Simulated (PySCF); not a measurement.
The cost of calculations on WOF3

WOF3 has 5 atoms, and is taken here with a charge of −1 and with spin multiplicity 1. A run at the TPSSh level (88 basis functions) finished in 4.1 s in PySCF, on 2 threads of an Arm Neoverse V2, building on an earlier run. Every run below took under ten seconds.

Neighbour distances: W–F 1.89 to 1.96 Å, W–O 1.73 Å. Single points with forces, computed with PySCF 2.14.0. Settings: W def2-SVP with ECP60, O def2-SVP, F def2-SVP (88 functions); density fitting; started from an earlier run. Each run used 2 threads of an Arm Neoverse V2.

Method  Energy (hartree)  HOMO–LUMO gap (eV)  Wall time
PBE     −441.50304        1.31                3.2 s
HF      −439.46255        10.73               1.6 s
TPSSh   −441.78150        2.46                4.1 s
ωB97X   −441.72699        8.40                3.6 s

No ratio to PBE is drawn for TPSSh or ωB97X, because of a start from an earlier run. The highest filled level lies above zero in at least one run, where the extra charge is then held only by the finite basis.

The TPSSh run was launched with:
    OMP_NUM_THREADS=2 python run.py

Each time is the wall time of a single run on a host shared with other jobs, which makes it rough. Results belong to these settings; their convergence is not shown here.
